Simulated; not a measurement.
# What PBE and r²SCAN cost for NaLiSi2H4O7

The system is a periodic cell of composition NaLiSi2H4O7. A run at the r²SCAN level (30 atoms, 3×3×4 k mesh) finished in 94 s, on 1 thread of an Arm Neoverse V1. Every run below took under five minutes.

Cell: 30 atoms, space group C2/c, edges of 8.412, 8.412 and 5.126 Å, angles of 95.8°, 95.8° and 60.1°, 10.40 Å³ per atom. Single points with forces, stress, populations and field gradients, computed with an electronic-structure code. Settings: a 3×3×4 k mesh; no spin polarisation. Hardware for each run: 1 thread of an Arm Neoverse V1.
- PBE (plane waves to 420 eV with PAW): 46 s; gap 4.88 eV, pressure −0.2 GPa, largest force 0.260 eV/Å
- r²SCAN (plane waves to 500 eV with PAW): 94 s; gap 5.45 eV, pressure −4.5 GPa, largest force 0.640 eV/Å

No ratio is drawn from the two times, since the runs differ in settings.

The r²SCAN run was launched with `dft run input.yaml --threads 1 --pin off --max-ram 2560MiB --backend cpu --events-out ev --progress --plain --runs-dir out`.

Times are wall-clock times, each measured once on a host shared with other jobs, which makes it rough. The program was a development build of December 2026, and later builds may differ in speed. Gaps are read on the k mesh, which can miss the band edges. The results hold for the settings shown, and need not be converged.
